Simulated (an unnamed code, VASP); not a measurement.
# KPaS2 at 2 levels of theory: results, times and hardware

The system is a crystal of composition KPaS2. A run at the r²SCAN level (4 atoms, 10×10×10 k mesh) needed 33 min in VASP, with 1 MPI rank on an AMD EPYC (Zen 5).

Starting cell: 4 atoms, space group R-3m, edges of 8.391 Å, angles of 30.4°, 33.60 Å³ per atom. Relaxation at fixed volume, run with the unnamed code. Further output: populations. Settings: plane waves to 420 eV with PAW; a 6×6×6 k mesh; spin-polarised; started from an earlier run; PBEsol. Result: no gap, net moment 1.90 μB.

Another cell: 4 atoms, space group R-3m, edges of 4.097, 4.097 and 7.680 Å, angles of 105.5°, 105.5° and 60°, 26.55 Å³ per atom. Single point with forces and stress, run with VASP 6.6.1. Settings: plane waves to 800 eV with PAW (K_sv, Pa, S); a 10×10×10 k mesh; no spin polarisation. r²SCAN took 33 min with 1 MPI rank on an AMD EPYC (Zen 5). Result: no gap, pressure −3.1 GPa, largest force 0.374 eV/Å.

The time of r²SCAN includes a first step with PBE, which took 6.5 min.

Each step of the r²SCAN run was launched with `mpirun -np 1 vasp_std > vasp.out`.

Each time is the wall time of a single run on a host shared with other jobs, which makes it rough. Results belong to these settings; their convergence is not shown here.
